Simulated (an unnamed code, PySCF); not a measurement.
# How long does PBE0 take for C3H10BP?

C3H10BP (SMILES C=CC[BH2-][PH3+]) has 15 atoms, and is taken here as neutral and with spin multiplicity 1. An NMR calculation at the PBE0/pcSseg-1 level (142 basis functions) took 13 s in PySCF, on 1 thread of an Arm Neoverse V1.

Neighbour distances include: B–P 1.93 Å, C–C 1.33 to 1.48 Å, B–C 1.65 Å, P–H 1.38 Å. Single points, run with the unnamed code. Each one ran with 2 threads of an Intel Xeon at 2.7 GHz.
- r²SCAN-D4 (def2-SVP, 124 functions; no search from other starts): energy −486.15592 hartree
- HF (STO-3G, 39 functions): energy −479.26724 hartree

Another geometry was used too. Neighbour distances include: B–P 1.92 Å, C–C 1.32 to 1.49 Å, B–C 1.65 Å, P–H 1.38 to 1.39 Å. NMR calculation, run with PySCF 2.14.0 (with in-house routines). Settings: pcSseg-1 (142 functions); density fitting. PBE0 took 13 s on 1 thread of an Arm Neoverse V1. Result: mean C shielding 87.9 ppm, mean H shielding 28.45 ppm, HOMO–LUMO gap 6.97 eV.

The r²SCAN-D4/def2-SVP run was launched with `dft run input.yaml --threads 2 --pin off --max-ram 4350MiB --events-out events.jsonl --progress --plain --runs-dir runs`.

Each time is the wall time of a single run on a shared host, where other jobs can slow it. The unnamed code was a development build of December 2026. The results hold for the settings shown, and need not be converged.
